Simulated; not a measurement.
# What LDA and CCSD(T) cost for Ca2O

Ca2O has 3 atoms, and is taken here with a charge of +1 and with spin multiplicity 2. A run at the CCSD(T)/def2-TZVPP level (103 basis functions) needed 8.0 s, on 4 threads of an Arm Neoverse V1, building on an earlier run. Every run below took under ten seconds.

Neighbour distances: Ca–Ca 3.98 Å, Ca–O 1.99 Å. Single points, run with an electronic-structure code. Settings: unrestricted. Each run used 4 threads of an Arm Neoverse V1.

| Method | Basis | Energy (hartree) | Correlation energy (hartree) | Wall time | Notes |
| --- | --- | --- | --- | --- | --- |
| LDA | def2-TZVP (103 functions) | −1426.10861 | – | 0.75 s | no search from other starts; started from an earlier run |
| BLYP-D4 | def2-TZVP (103 functions) | −1430.33673 | – | 1.9 s | no search from other starts; started from an earlier run |
| r²SCAN-D4 | def2-TZVP (103 functions) | −1430.20477 | – | 4.0 s | no search from other starts; started from an earlier run |
| HF | 6-31G (63 functions) | −1428.18833 | – | 0.65 s | no search from other starts |
| HSE06-D4 | def2-TZVP (103 functions) | −1429.85690 | – | 1.9 s | no search from other starts; started from an earlier run |
| PBE0-D4 | def2-TZVP (103 functions) | −1429.87532 | – | 5.0 s | started from an earlier run |
| r²SCAN0-D4 | def2-TZVP (103 functions) | −1430.18062 | – | 4.0 s | no search from other starts; started from an earlier run |
| MP2 | def2-TZVP (103 functions) | −1428.93682 | −0.63393 | 1.1 s | 11 frozen orbitals; no search from other starts; started from an earlier run |
| RPA@PBE | def2-TZVP (103 functions) | −1429.23778 | −0.98827 | 2.2 s | 11 frozen orbitals; no search from other starts; started from an earlier run |
| CCSD(T) | def2-TZVPP (103 functions) | −1428.98050 | −0.67761 | 8.0 s | 11 frozen orbitals; no search from other starts; started from an earlier run |

No ratio to LDA/def2-TZVP is drawn for the higher levels, because of different settings or a start from an earlier run. The T1 diagnostic reaches 0.060, so coupled cluster is less dependable here than usual.

The CCSD(T)/def2-TZVPP run was launched with `dft run in.yaml --threads 4 --pin off --events-out ev --progress --plain --max-ram 3916MiB`.

Times are wall-clock times, each measured once on a host shared with other jobs, which makes it rough. The times of the program are those of a development build of December 2026. Unless noted, its times include a search for a lower state from other starts. The results hold for the settings shown, and need not be converged.
